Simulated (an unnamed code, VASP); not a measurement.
B47N48: results and run times by method

The system is a supercell of composition B47N48 with a charge of −3 per cell. A run at the HSE06 level (95 atoms, 1×1×1 shifted k mesh) needed 22 min in VASP, with 1 MPI rank on an Intel Xeon 6975P-C (Granite Rapids).

Cell: 95 atoms, edges of 7.623, 8.802 and 8.407 Å, angles of 90°, 5.94 Å³ per atom. Single points with forces and stress, computed with VASP 6.6.1. Settings: plane waves to 520 eV with PAW (B, N); a 1×1×1 shifted k mesh; no spin polarisation; symmetry off. Hardware for each run: 1 MPI rank on an Intel Xeon 6975P-C (Granite Rapids).

Method  Largest force (eV/Å)  Wall time  Notes
PBEsol  0.035                 5.3 min    also fields on a grid
HSE06   0.209                 22 min     PRECFOCK = Fast

No cost ratio is given, since the runs differ in settings. The time of HSE06 includes a first step with PBE, which took 4.1 min.

The cell is the same as above. Single point with forces, populations and analysis of states, run with the unnamed code. Settings: plane waves to 420 eV with PAW; a 1×1×1 shifted k mesh; no spin polarisation; symmetry off. HSE06 result: gap 5.84 eV, largest force 0.221 eV/Å.

Each step of the HSE06 (VASP) run was launched with:
    mpirun -np 1 vasp_std > vasp.out

Times are wall-clock times, each measured once on a shared host, where other jobs can slow it. Gaps lie between the cell's highest filled and lowest empty level on the k mesh. The 1×1×1 mesh is coarse, and a denser one would cost more. The results hold for the settings shown, and need not be converged.
